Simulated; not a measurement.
# Timings for Ti23AlO47: r²SCAN and HSE06

The system is a supercell of composition Ti23AlO47 with a charge of +1 per cell. A run at the HSE06 level (71 atoms, 1×1×1 shifted k mesh) took 15 s, on one NVIDIA GB200 GPU and 8 threads of an Arm Neoverse V2. Every run below took under a minute.

Cell: 71 atoms, edges of 9.183, 9.183 and 8.817 Å, angles of 90°, 10.47 Å³ per atom. Single points with forces, populations and analysis of states, run with an electronic-structure code. Settings: a 1×1×1 shifted k mesh; no spin polarisation; symmetry off. Each run used one NVIDIA GB200 GPU and 8 threads of an Arm Neoverse V2.

| Method | Basis | Gap (eV) | Largest force (eV/Å) | Wall time |
| --- | --- | --- | --- | --- |
| r²SCAN | PAW, 500 eV | 2.66 | 0.249 | 3.5 s |
| HSE06 | PAW, 420 eV | 3.85 | 0.387 | 15 s |

No cost ratio is given, since the runs differ in settings.

The HSE06 run was launched with `dft run in.yaml --threads 8 --pin off --max-ram 118750MiB --runs-dir r --events-out ev --progress --plain --backend cuda --devices 0, --max-vram 170GiB`.

Times are wall-clock times, each measured once on a host shared with other jobs, which makes it rough. Other jobs may have used the GPU too. The times of the program are those of a development build of December 2026. Gaps lie between the cell's highest filled and lowest empty level on the k mesh. The 1×1×1 mesh is coarse, and a denser one would cost more. Results belong to these settings; their convergence is not shown here.
